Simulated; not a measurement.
# Ga2Se3: results and run times by method

Ga2Se3 has 5 atoms, and is taken here as neutral and with spin multiplicity 1. A run at the CCSD(T)/def2-SVP level (160 basis functions) needed 60 s, on 4 threads of an Arm Neoverse V1, building on an earlier run. Every run below took under five minutes.

Neighbour distances: Se–Se 2.40 Å, Ga–Se 2.75 to 2.88 Å. Single points, run with an electronic-structure code. Settings: no search from other starts; started from an earlier run. Each run used 4 threads of an Arm Neoverse V1.
- PBE-D4 (def2-TZVP, 240 functions; also forces): 5.5 s; energy −11052.88054 hartree, HOMO–LUMO gap 1.72 eV, dipole 0.71 D
- r²SCAN-D4 (def2-TZVP, 240 functions): 10 s; energy −11054.45599 hartree, HOMO–LUMO gap 1.97 eV
- HSE06-D4 (def2-TZVP, 240 functions): 11 s; energy −11053.17835 hartree, HOMO–LUMO gap 2.64 eV
- PBE0-D4 (def2-TZVP, 240 functions): 13 s; energy −11053.16875 hartree, HOMO–LUMO gap 3.40 eV
- ωB97X-V (def2-TZVP, 240 functions): 23 s; energy −11053.47104 hartree, HOMO–LUMO gap 7.41 eV
- CCSD(T) (def2-SVP, 160 functions; 45 frozen orbitals): 60 s; energy −11045.87162 hartree, correlation energy −1.12094 hartree

No ratio to PBE-D4/def2-TZVP is drawn for the higher levels, since the runs differ in settings.

The CCSD(T)/def2-SVP run was launched with `dft run in.yaml --threads 4 --pin off --events-out ev --progress --plain --max-ram 4787MiB`.

Times are wall-clock times, each measured once on a host shared with other jobs, which makes it rough. The program was a development build of December 2026, and later builds may differ in speed. Results belong to these settings; their convergence is not shown here.
